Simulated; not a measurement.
The cost of calculations on ZrSi2H6O5

ZrSi2H6O5 has 14 atoms, and is taken here as neutral and with spin multiplicity 3, which need not be its ground state. A run at the PBE0-D4/def2-TZVP level (305 basis functions) finished in 2.6 min, on 4 threads of an Arm Neoverse V1.

Neighbour distances include: Zr–Si 3.36 Å, Zr–O 1.93 to 1.97 Å, Si–O 1.66 to 1.67 Å, Si–H 1.49 Å. Single points, computed with an electronic-structure code. Settings: def2-TZVP (305 functions); unrestricted; no search from other starts; core potential. Hardware for each run: 4 threads of an Arm Neoverse V1.

Method     Energy (hartree)  Wall time  Notes
PBE-D4     −1005.53967       15 s       started from an earlier run
r²SCAN-D4  −1005.99999       73 s       started from an earlier run
PBE0-D4    −1005.52965       2.6 min

No ratio to PBE-D4 is drawn for r²SCAN-D4 or PBE0-D4, because of different settings or a start from an earlier run.

The PBE0-D4 run was launched with:
    dft run in.yaml --threads 4 --pin off --events-out ev --progress --plain --max-ram 4787MiB

Times are wall-clock times, each measured once on a shared host, where other jobs can slow it. The program was a development build of December 2026, and later builds may differ in speed. The results hold for the settings shown, and need not be converged.
